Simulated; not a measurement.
# C2H2BS at 6 levels of theory: results, times and hardware

C2H2BS has 6 atoms, and is taken here with a charge of −1 and with spin multiplicity 1. A run at the CCSD(T)/def2-TZVPPD level (196 basis functions) needed 37 s, on 2 threads of an Intel Xeon Platinum 8559C (Emerald Rapids). Every run below took under a minute.

Neighbour distances: C–S 1.86 to 2.10 Å, B–S 1.96 Å, B–C 1.40 to 1.53 Å, C–H 1.09 Å. Single points, run with an electronic-structure code. Settings: def2-TZVPPD (196 functions). Each run used 2 threads of an Intel Xeon Platinum 8559C (Emerald Rapids).
- PBE-D4: 2.1 s; energy −500.08705 hartree
- r²SCAN-D4: 3.7 s; energy −500.29793 hartree
- B3LYP-D4: 2.5 s; energy −500.41841 hartree
- PBE0-D4: 2.9 s; energy −500.12152 hartree, HOMO–LUMO gap 3.08 eV
- ωB97M-V: 7.5 s; energy −500.32614 hartree
- CCSD(T) (8 frozen orbitals): 37 s; energy −499.67539 hartree, correlation energy −0.67144 hartree

With matching settings and hardware, r²SCAN-D4 took about 1.8 times as long as PBE-D4, ωB97M-V about 3.7 times and CCSD(T) about 18 times. The highest filled level lies above zero in at least one run, where the extra charge is then held only by the finite basis.

The CCSD(T) run was launched with `dft run in.yaml --threads 2 --pin off --events-out ev --progress --plain --max-ram 4352MiB`.

Each time is the wall time of a single run on a host shared with other jobs, which makes it rough. The times of the program are those of a development build of December 2026. Unless noted, its times include a search for a lower state from other starts. Results belong to these settings; their convergence is not shown here.
